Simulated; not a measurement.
# Timings for C7H6ClP: HF and r²SCAN

C7H6ClP (SMILES C=Cc1cccc(Cl)p1) has 15 atoms, and is taken here as neutral and with spin multiplicity 1. A run at the r²SCAN-D4/def2-SVP level (164 basis functions) took 7.8 s, on 2 threads of an Intel Xeon at 2.5 GHz (Skylake/Cascade Lake). Every run below took under ten seconds.

Neighbour distances: C–Cl 1.74 Å, C–P 1.74 to 1.76 Å, C–C 1.33 to 1.46 Å, C–H 1.08 Å. Single points, computed with an electronic-structure code. Each run used 2 threads of an Intel Xeon at 2.5 GHz (Skylake/Cascade Lake).

| Method | Basis | Energy (hartree) | HOMO–LUMO gap (eV) | Wall time | Notes |
| --- | --- | --- | --- | --- | --- |
| r²SCAN-D4 | def2-SVP (164 functions) | −1071.21641 | 3.56 | 7.8 s | no search from other starts |
| HF | STO-3G (59 functions) | −1056.75159 | – | 1.5 s |  |

No cost ratio is given, since the runs differ in settings.

The r²SCAN-D4/def2-SVP run was launched with `dft run input.yaml --threads 2 --pin off --max-ram 5220MiB --events-out events.jsonl --progress --plain --runs-dir runs`.

Times are wall-clock times, each measured once on a host shared with other jobs, which makes it rough. The times of the program are those of a development build of December 2026. Unless noted, its times include a search for a lower state from other starts. Results belong to these settings; their convergence is not shown here.
